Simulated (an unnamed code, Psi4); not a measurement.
# The cost of calculations on B2H2F2

B2H2F2 (SMILES BB(F)F) has 6 atoms, and is taken here as neutral and with spin multiplicity 3, which need not be its ground state. A run at the RPA@PBE/def2-QZVP level (288 basis functions) took 18 s in the unnamed code, on 2 threads of an Intel Xeon 6975P-C (Granite Rapids).

Neighbour distances: B–F 1.33 Å, B–B 1.67 Å, B–H 1.17 Å. Single point, run with the unnamed code. Settings: def2-QZVP (288 functions); unrestricted. RPA@PBE (4 frozen orbitals) took 18 s on 2 threads of an Intel Xeon 6975P-C (Granite Rapids). Result: energy −250.60267 hartree, correlation energy −1.21003 hartree.

The geometry is the same as above. Single point, run with Psi4 1.11. Settings: 6-311G(2df,2pd) (148 functions); unrestricted; density fitting; LC-VV10. Result: energy −250.30143 hartree, dipole 0.35 D.

The RPA@PBE/def2-QZVP run was launched with `dft run input.yaml --threads 2 --pin off --max-ram 5400MiB --backend cpu --events-out ev --progress --plain --runs-dir out`.

Times are wall-clock times, each measured once on a shared host, where other jobs can slow it. The times of the unnamed code are those of a development build of December 2026. Unless noted, its times include a search for a lower state from other starts. Results belong to these settings; their convergence is not shown here.
